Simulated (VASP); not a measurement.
Zn3Sn2O7 at 2 levels of theory: results, times and hardware

The system is a periodic cell of composition Zn3Sn2O7. A run at the r²SCAN level (24 atoms, 4×4×4 k mesh) finished in 16 min in VASP, on one NVIDIA H100 GPU and 1 MPI rank on an AMD EPYC 7R13 (Zen 3).

Cell: 24 atoms, space group Cmc2_1, edges of 9.910, 9.910 and 5.389 Å, angles of 90°, 90° and 31.8°, 11.62 Å³ per atom. Single points with forces, stress and field gradients, computed with VASP 6.6.1. Settings: plane waves to 520 eV with PAW (O, Sn_d, Zn); a 4×4×4 k mesh; no spin polarisation.

Method  Gap (eV)  Pressure (GPa)  Largest force (eV/Å)  Wall time  Hardware
revPBE  1.02      3.0             0.050                 7.6 min    4 MPI ranks, Intel Xeon Platinum 8488C (Sapphire Rapids)
r²SCAN  1.54      −7.4            0.139                 16 min     1 × NVIDIA H100 + 1 MPI rank, AMD EPYC 7R13 (Zen 3)

No ratio is drawn from the two times, since the runs differ in hardware and settings. The gap is 0.52 eV wider with r²SCAN than with revPBE. The time of r²SCAN includes a first step with PBE, which took 6.6 min.

Each step of the r²SCAN run was launched with:
    mpirun -np 1 vasp_std > vasp.out

Each time is the wall time of a single run on a shared host, where other jobs can slow it. Other jobs may have used the GPU too. Gaps are read on the k mesh, which can miss the band edges. Results belong to these settings; their convergence is not shown here.
